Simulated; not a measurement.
# The cost of calculations on Si2NH

Si2NH (SMILES N=[Si]=[Si]) has 4 atoms, and is taken here as neutral and with spin multiplicity 3, which need not be its ground state. A run at the r²SCAN-D4/def2-SVP level (55 basis functions) took 5.1 s, on 1 thread of an AMD EPYC (Zen 3). Every run below took under ten seconds.

Neighbour distances: Si–Si 2.18 Å, Si–N 1.62 Å, N–H 1.01 Å. Single points, computed with an electronic-structure code. Settings: unrestricted. Each run used 1 thread of an AMD EPYC (Zen 3).

| Method | Basis | Energy (hartree) | Wall time | Notes |
| --- | --- | --- | --- | --- |
| r²SCAN-D4 | def2-SVP (55 functions) | −633.91841 | 5.1 s | no search from other starts |
| HF | STO-3G (24 functions) | −625.32998 | 3.6 s |  |

No ratio is drawn from the two times, since the runs differ in settings. ⟨S²⟩ of the unrestricted determinant reaches 2.40, against 2.00 for a pure spin state. A busy host probably lengthened the run of HF/STO-3G.

The r²SCAN-D4/def2-SVP run was launched with `dft run input.yaml --threads 1 --pin off --max-ram 2610MiB --events-out events.jsonl --progress --plain --runs-dir runs`.

Times are wall-clock times, each measured once on a shared host, where other jobs can slow it. The times of the program are those of a development build of December 2026. Unless noted, its times include a search for a lower state from other starts. The results hold for the settings shown, and need not be converged.
